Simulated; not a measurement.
The cost of calculations on VGe64

The system is a supercell of composition VGe64 with a charge of +3 per cell. A run at the HSE06 level (65 atoms, 1×1×1 shifted k mesh) finished in 2.8 min, on one NVIDIA GB300 GPU and 8 threads of an Arm Neoverse V2. Every run below took under five minutes.

Cell: 65 atoms, edges of 11.351 Å, angles of 90°, 22.50 Å³ per atom. Single point with forces, populations and analysis of states, computed with an electronic-structure code. Settings: plane waves to 420 eV with PAW; a 1×1×1 shifted k mesh; spin-polarised; symmetry off. HSE06 took 2.8 min on one NVIDIA GB300 GPU and 8 threads of an Arm Neoverse V2. Result: largest force 0.437 eV/Å.

At one k point in this cell, the results of HSE06 may be off.

Starting cell: 65 atoms, edges of 11.351 Å, angles of 90°, 22.50 Å³ per atom. Its atoms' positions may differ from those above. Relaxation of the atoms, run with an electronic-structure code. Further output: populations. Settings: plane waves to 420 eV with PAW; a 1×1×1 shifted k mesh; no spin polarisation; symmetry off. PBEsol took 4.2 s on one NVIDIA GB200 GPU and 8 threads of an Arm Neoverse V2. Result: gap 0.40 eV.

The HSE06 run was launched with:
    dft run in.yaml --threads 8 --pin off --max-ram 118750MiB --runs-dir r --events-out ev --progress --plain --backend cuda --devices 0,

Times are wall-clock times, each measured once on a host shared with other jobs, which makes it rough. Other jobs may have used the GPU too. The times of the program are those of a development build of December 2026. With spin, its times can include a search for a lower state. Gaps lie between the cell's highest filled and lowest empty level on the k mesh. The results hold for the settings shown, and need not be converged.
